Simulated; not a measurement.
C3H5BrN2Si: results and run times by method

C3H5BrN2Si (SMILES [SiH3]c1c[nH]c(Br)n1) has 12 atoms, and is taken here as neutral and with spin multiplicity 1. A run at the r²SCAN-D4/def2-SVP level (145 basis functions) needed 16 s, on 2 threads of an AMD EPYC (Zen 3).

Neighbour distances include: C–Br 1.87 Å, Si–C 1.87 Å, C–N 1.29 to 1.37 Å, C–C 1.37 Å. Single points, computed with an electronic-structure code. Each one ran with 2 threads of an AMD EPYC (Zen 3).

Method     Basis                     Energy (hartree)  HOMO–LUMO gap (eV)  Wall time  Notes
r²SCAN-D4  def2-SVP (145 functions)  −3089.73957       5.41                16 s       no search from other starts
HF         STO-3G (57 functions)     −3052.86818       –                   3.6 s

No cost ratio is given, since the runs differ in settings.

The r²SCAN-D4/def2-SVP run was launched with:
    dft run input.yaml --threads 2 --pin off --max-ram 5220MiB --events-out events.jsonl --progress --plain --runs-dir runs

Times are wall-clock times, each measured once on a host shared with other jobs, which makes it rough. The times of the program are those of a development build of December 2026. Unless noted, its times include a search for a lower state from other starts. Results belong to these settings; their convergence is not shown here.
